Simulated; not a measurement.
# AlSiNH3OCl: results and run times by method

AlSiNH3OCl (SMILES O=[SiH][NH][AlH][Cl]) has 8 atoms, and is taken here as neutral and with spin multiplicity 1. A run at the r²SCAN-D4/def2-SVP level (97 basis functions) needed 2.2 s, on 2 threads of an Arm Neoverse V2. Every run below took under ten seconds.

Neighbour distances include: Al–Cl 2.02 Å, Si–O 1.51 Å, Si–N 1.73 Å, Al–N 1.81 Å. Single points, run with an electronic-structure code. Each one ran with 2 threads of an Arm Neoverse V2.

| Method | Basis | Energy (hartree) | HOMO–LUMO gap (eV) | Wall time | Notes |
| --- | --- | --- | --- | --- | --- |
| r²SCAN-D4 | def2-SVP (97 functions) | −1123.47424 | 5.04 | 2.2 s | no search from other starts |
| HF | STO-3G (40 functions) | −1108.60649 | – | 0.20 s |  |

No ratio is drawn from the two times, since the runs differ in settings.

The r²SCAN-D4/def2-SVP run was launched with `dft run input.yaml --threads 2 --pin off --max-ram 4350MiB --events-out events.jsonl --progress --plain --runs-dir runs`.

Each time is the wall time of a single run on a shared host, where other jobs can slow it. The program was a development build of December 2026, and later builds may differ in speed. Unless noted, its times include a search for a lower state from other starts. Results belong to these settings; their convergence is not shown here.
